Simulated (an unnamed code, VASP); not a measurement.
# RuSi3: results and run times by method

The system is a crystal of composition RuSi3. A relaxation of cell and atoms at the r²SCAN level (4 atoms, 6×6×6 k mesh) finished in 22 s in the unnamed code, on 1 thread of an Arm Neoverse V1.

Starting cell: 4 atoms, space group Fm-3m, edges of 4.533 Å, angles of 60°, 16.46 Å³ per atom. Relaxation of cell and atoms, computed with the unnamed code. Settings: plane waves to 500 eV with PAW; a 6×6×6 k mesh; no spin polarisation. r²SCAN took 22 s on 1 thread of an Arm Neoverse V1. Result: relaxed volume 13.18 Å³/atom, no gap.

Starting cell: 4 atoms, space group Fm-3m, edges of 4.197 Å, angles of 60°, 13.07 Å³ per atom. Relaxation of cell and atoms, run with VASP 6.6.1. Settings: plane waves to 600 eV with PAW (Ru_pv, Si); a 6×6×6 k mesh; no spin polarisation; PBE. Result: relaxed volume 13.55 Å³/atom, no gap.

The r²SCAN run was launched with `dft run input.yaml --threads 1 --pin off --max-ram 2560MiB --backend cpu --events-out ev --progress --plain --runs-dir out`.

Each time is the wall time of a single run on a shared host, where other jobs can slow it. The unnamed code was a development build of December 2026, and later builds may differ in speed. Results belong to these settings; their convergence is not shown here.
